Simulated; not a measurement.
# Timings for C3H5F3GeO: r²SCAN, CCSD(T) and more

C3H5F3GeO (SMILES [F][Ge]([F])([F])[CH]1CCO1) has 13 atoms, and is taken here as neutral and with spin multiplicity 1. A run at the CCSD(T)/def2-SVP level (155 basis functions) took 79 s, on 4 threads of an Arm Neoverse V1. Every run below took under five minutes.

Neighbour distances include: Ge–F 1.72 to 1.73 Å, Ge–C 1.96 Å, C–O 1.43 to 1.45 Å, C–C 1.54 Å. Single points, run with an electronic-structure code. Hardware for each run: 4 threads of an Arm Neoverse V1.
- MP2 (def2-TZVPP, 335 functions; 16 frozen orbitals): 12 s; energy −2567.08053 hartree, correlation energy −1.72702 hartree
- CCSD(T) (def2-SVP, 155 functions; 16 frozen orbitals): 79 s; energy −2565.91252 hartree, correlation energy −1.43606 hartree

No cost ratio is given, since the runs differ in settings.

Another geometry was used too. Neighbour distances include: Ge–F 1.75 to 1.77 Å, Ge–C 2.12 Å, C–O 1.38 to 1.44 Å, C–C 1.52 to 1.53 Å. Single point, computed with an electronic-structure code. Settings: def2-SVP (155 functions); no search from other starts. r²SCAN-D4 took 2.5 s on 4 threads of an Arm Neoverse V1. Result: energy −2568.27016 hartree.

The CCSD(T)/def2-SVP run was launched with `dft run input.yaml --threads 4 --pin off --max-ram 7830MiB --events-out events.jsonl --progress --plain --runs-dir runs`.

Each time is the wall time of a single run on a shared host, where other jobs can slow it. The program was a development build of December 2026, and later builds may differ in speed. Unless noted, its times include a search for a lower state from other starts. Results belong to these settings; their convergence is not shown here.
